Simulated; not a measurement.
# The cost of calculations on C2H6InNS

C2H6InNS has 11 atoms, and is taken here as neutral and with spin multiplicity 1. A run at the CCSD(T)/def2-TZVPP level (269 basis functions) finished in 6.6 min, on 4 threads of an Arm Neoverse V1.

Neighbour distances include: In–S 2.87 Å, In–C 2.17 Å, C–S 1.85 to 1.90 Å, C–N 1.46 Å. Single points, computed with an electronic-structure code. Settings: core potential. Each one ran with 4 threads of an Arm Neoverse V1.

| Method | Basis | Energy (hartree) | Correlation energy (hartree) | HOMO–LUMO gap (eV) | Dipole (D) | Wall time | Notes |
| --- | --- | --- | --- | --- | --- | --- | --- |
| LDA | def2-TZVPP (269 functions) | −720.01556 | – | 2.99 | – | 1.9 s |  |
| BLYP-D4 | def2-TZVPP (269 functions) | −722.79594 | – | 3.03 | – | 3.6 s |  |
| B97M-V | def2-TZVPP (269 functions) | −722.78115 | – | 3.42 | – | 15 s |  |
| r²SCAN-D4 | def2-TZVPP (269 functions) | −722.85117 | – | 3.49 | 1.90 | 8.5 s | also forces |
| HSE06-D4 | def2-TZVPP (269 functions) | −722.57910 | – | 4.18 | – | 5.5 s |  |
| PBE0-D4 | def2-TZVPP (269 functions) | −722.59595 | – | 4.92 | – | 4.9 s |  |
| r²SCAN0-D4 | def2-TZVPP (269 functions) | −722.79656 | – | 5.22 | – | 8.5 s |  |
| PBE-QIDH | def2-TZVPP (269 functions) | −722.27593 | – | – | – | 10 s | 12 frozen orbitals |
| MP2 | def2-QZVPP (503 functions) | −721.66506 | −1.25989 | – | – | 34 s | 12 frozen orbitals |
| RPA@PBE | def2-TZVPP (269 functions) | −721.92815 | −1.61190 | – | – | 10 s | 12 frozen orbitals |
| CCSD(T) | def2-TZVPP (269 functions) | −721.48482 | −1.09835 | – | – | 6.6 min | 12 frozen orbitals |

With matching settings and hardware, PBE-QIDH/def2-TZVPP took about 5.1 times as long as LDA/def2-TZVPP, RPA@PBE/def2-TZVPP about 5.1 times and CCSD(T)/def2-TZVPP about 200 times. No ratio to LDA/def2-TZVPP is drawn for r²SCAN-D4/def2-TZVPP or MP2/def2-QZVPP, since the runs differ in settings.

The CCSD(T)/def2-TZVPP run was launched with `dft run in.yaml --threads 4 --pin off --events-out ev --progress --plain --max-ram 10444MiB`.

Each time is the wall time of a single run on a host shared with other jobs, which makes it rough. The times of the program are those of a development build of December 2026. Unless noted, its times include a search for a lower state from other starts. Results belong to these settings; their convergence is not shown here.
